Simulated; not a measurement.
# C4H7ClSi at 3 levels of theory: results, times and hardware

C4H7ClSi (SMILES C#CC[SiH](C)Cl) has 13 atoms, and is taken here as neutral and with spin multiplicity 1. A run at the CCSD(T)/def2-SVP level (127 basis functions) took 6.9 s, on 2 threads of an Intel Xeon 6975P-C (Granite Rapids). Every run below took under ten seconds.

Neighbour distances include: Si–Cl 2.10 Å, Si–C 1.87 to 1.91 Å, C–C 1.22 to 1.45 Å, Si–H 1.50 Å. Single points, computed with an electronic-structure code. Each run used 2 threads of an Intel Xeon 6975P-C (Granite Rapids).
- MP2 (def2-TZVPP, 306 functions; 14 frozen orbitals): 6.9 s; energy −905.03345 hartree, correlation energy −0.96260 hartree
- CCSD(T) (def2-SVP, 127 functions; 14 frozen orbitals): 6.9 s; energy −904.49182 hartree, correlation energy −0.85540 hartree

No ratio is drawn from the two times, since the runs differ in settings.

Another geometry was used too. Neighbour distances include: Si–Cl 2.03 Å, Si–C 1.90 to 1.92 Å, C–C 1.20 to 1.44 Å, Si–H 1.46 Å. Single point, computed with an electronic-structure code. Settings: def2-SVP (127 functions); no search from other starts. r²SCAN-D4 took 1.3 s on 2 threads of an Intel Xeon 6975P-C (Granite Rapids). Result: energy −905.82534 hartree, HOMO–LUMO gap 6.67 eV.

The CCSD(T)/def2-SVP run was launched with `dft run input.yaml --threads 2 --pin off --max-ram 5220MiB --events-out events.jsonl --progress --plain --runs-dir runs`.

Each time is the wall time of a single run on a host shared with other jobs, which makes it rough. The program was a development build of December 2026, and later builds may differ in speed. Unless noted, its times include a search for a lower state from other starts. Results belong to these settings; their convergence is not shown here.
